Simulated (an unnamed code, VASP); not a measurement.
# Timings for YIr2Si2: PBE and more

The system is a crystal of composition YIr2Si2.

Starting cell: 10 atoms, space group P4/nmm, edges of 4.064, 4.064 and 9.702 Å, angles of 90°, 16.03 Å³ per atom. Relaxations of cell and atoms, computed with the unnamed code. Settings: a 6×6×4 k mesh; no spin polarisation. Each one ran with 4 threads of an Intel Xeon Platinum 8259CL (Cascade Lake).
- PBE (plane waves to 420 eV with PAW): 37 s; relaxed volume 16.82 Å³/atom, no gap
- PBEsol (plane waves to 420 eV with PAW): 38 s; relaxed volume 16.35 Å³/atom, no gap
- r²SCAN (plane waves to 500 eV with PAW): 62 s; relaxed volume 16.57 Å³/atom, no gap

No ratio to PBE is drawn for r²SCAN, since the runs differ in settings.

Another cell: 10 atoms, space group P4/nmm, edges of 4.099, 4.099 and 9.784 Å, angles of 90°, 16.44 Å³ per atom. Single point with forces and stress, run with VASP 6.6.1. Settings: plane waves to 400 eV with PAW (Ir, Si, Y_sv); a 3×3×1 k mesh; no spin polarisation; HSE06 (PRECFOCK = Fast). Result: no gap, pressure 0.1 GPa, largest force 0.546 eV/Å.

The forces show that the atoms are well away from equilibrium.

Each step of the HSE06 run was launched with `mpirun -np 1 vasp_std > vasp.out`.

Each time is the wall time of a single run on a shared host, where other jobs can slow it. The times of the unnamed code are those of a development build of December 2026. The 3×3×1 mesh is coarse, and a denser one would cost more. Results belong to these settings; their convergence is not shown here.
